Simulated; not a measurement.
# Timings for C2H9ClHfN2O: PBE, CCSD(T) and more

C2H9ClHfN2O has 16 atoms, and is taken here with a charge of +1 and with spin multiplicity 2. A run at the CCSD(T)/def2-TZVPP level (379 basis functions) finished in 6.6 min, on one NVIDIA H100 GPU and 2 threads of an AMD EPYC 7R13 (Zen 3). Every run below took under ten minutes.

Neighbour distances include: Hf–Cl 2.39 Å, Hf–O 1.93 Å, Hf–N 2.02 to 2.03 Å, Hf–C 2.94 Å. Single points, run with an electronic-structure code. Settings: unrestricted; core potential. Each run used one NVIDIA H100 GPU and 2 threads of an AMD EPYC 7R13 (Zen 3).

| Method | Basis | Energy (hartree) | Correlation energy (hartree) | Wall time | Notes |
| --- | --- | --- | --- | --- | --- |
| PBE-D4 | def2-TZVPP (379 functions) | −774.15754 | – | 15 s |  |
| r²SCAN-D4 | def2-TZVPP (379 functions) | −774.49020 | – | 17 s |  |
| B3LYP-D4 | def2-TZVPP (379 functions) | −774.69372 | – | 7.5 s |  |
| PBE0-D4 | def2-TZVPP (379 functions) | −774.17228 | – | 9.5 s |  |
| ωB97M-V | def2-TZVPP (379 functions) | −774.41490 | – | 12 s |  |
| B2PLYP | def2-TZVPP (379 functions) | −774.18905 | – | 16 s | 10 frozen orbitals |
| MP2 | def2-QZVPP (706 functions) | −773.45893 | −1.62070 | 18 s | 10 frozen orbitals |
| CCSD(T) | def2-TZVPP (379 functions) | −773.41556 | −1.60314 | 6.6 min | 10 frozen orbitals |

No ratio to PBE-D4/def2-TZVPP is drawn for the higher levels, because of different settings or searches for a lower state.

The CCSD(T)/def2-TZVPP run was launched with `dft run in.yaml --threads 2 --pin off --events-out ev --progress --plain --max-ram 22528MiB --backend cuda --devices 0, --max-vram 18GiB`.

Times are wall-clock times, each measured once on a shared host, where other jobs can slow it. Other jobs may have used the GPU too. The program was a development build of December 2026, and later builds may differ in speed. Unless noted, its times include a search for a lower state from other starts. Results belong to these settings; their convergence is not shown here.
